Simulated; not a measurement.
CH2SSiSn: results and run times by method

CH2SSiSn (SMILES [CH2]1[S]2=[Si]=[Sn]12) has 6 atoms, and is taken here as neutral and with spin multiplicity 1. A run at the r²SCAN-D4/def2-SVP level (86 basis functions) took 5.7 s, on 1 thread of an Intel Xeon at 2.5 GHz (Skylake/Cascade Lake). Every run below took under ten seconds.

Neighbour distances include: Sn–S 2.61 Å, Sn–Si 2.59 Å, Sn–C 2.25 Å, Si–S 2.32 Å. Single points, computed with an electronic-structure code. Each run used 1 thread of an Intel Xeon at 2.5 GHz (Skylake/Cascade Lake).

Method     Basis                    Energy (hartree)  Wall time  Notes
r²SCAN-D4  def2-SVP (86 functions)  −941.01579        5.7 s      no search from other starts; core potential
HF         STO-3G (52 functions)    −6680.57169       3.9 s

No cost ratio is given, since the runs differ in settings.

The r²SCAN-D4/def2-SVP run was launched with:
    dft run input.yaml --threads 1 --pin off --max-ram 2610MiB --events-out events.jsonl --progress --plain --runs-dir runs

Each time is the wall time of a single run on a shared host, where other jobs can slow it. The times of the program are those of a development build of December 2026. Unless noted, its times include a search for a lower state from other starts. The results hold for the settings shown, and need not be converged.
